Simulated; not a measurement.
# K2TiF6: results and run times by method

The system is a crystal of composition K2TiF6. A relaxation of cell and atoms at the r²SCAN+rVV10 level (9 atoms, 6×6×4 k mesh) finished in 3.4 min, on 4 threads of an Intel Xeon 6975P-C (Granite Rapids). Every run below took under ten minutes.

Starting cell: 9 atoms, space group C2/m, edges of 5.961, 5.961 and 6.208 Å, angles of 115.6°, 115.6° and 58.7°, 18.19 Å³ per atom. Relaxation of cell and atoms, computed with an electronic-structure code. Settings: plane waves to 500 eV with PAW; a 6×6×4 k mesh; no spin polarisation. r²SCAN+rVV10 took 3.4 min on 4 threads of an Intel Xeon 6975P-C (Granite Rapids). Result: relaxed volume 14.95 Å³/atom, gap 5.61 eV.

Starting cell: 9 atoms, space group C2, edges of 5.387, 5.387 and 7.137 Å, angles of 109.8°, 109.8° and 41.7°, 14.28 Å³ per atom. Relaxation of cell and atoms, run with an electronic-structure code. Settings: plane waves to 420 eV with PAW; a 6×6×4 k mesh; no spin polarisation. PBEsol took 5.4 min on 4 threads of an Intel Xeon 6975P-C (Granite Rapids). Result: relaxed volume 18.19 Å³/atom, gap 5.18 eV.

The r²SCAN+rVV10 run was launched with `dft run input.yaml --threads 4 --pin off --max-ram 4608MiB --backend cpu --events-out ev --progress --plain --runs-dir out`.

Each time is the wall time of a single run on a host shared with other jobs, which makes it rough. The times of the program are those of a development build of December 2026. Gaps are read on the k mesh, which can miss the band edges. The results hold for the settings shown, and need not be converged.
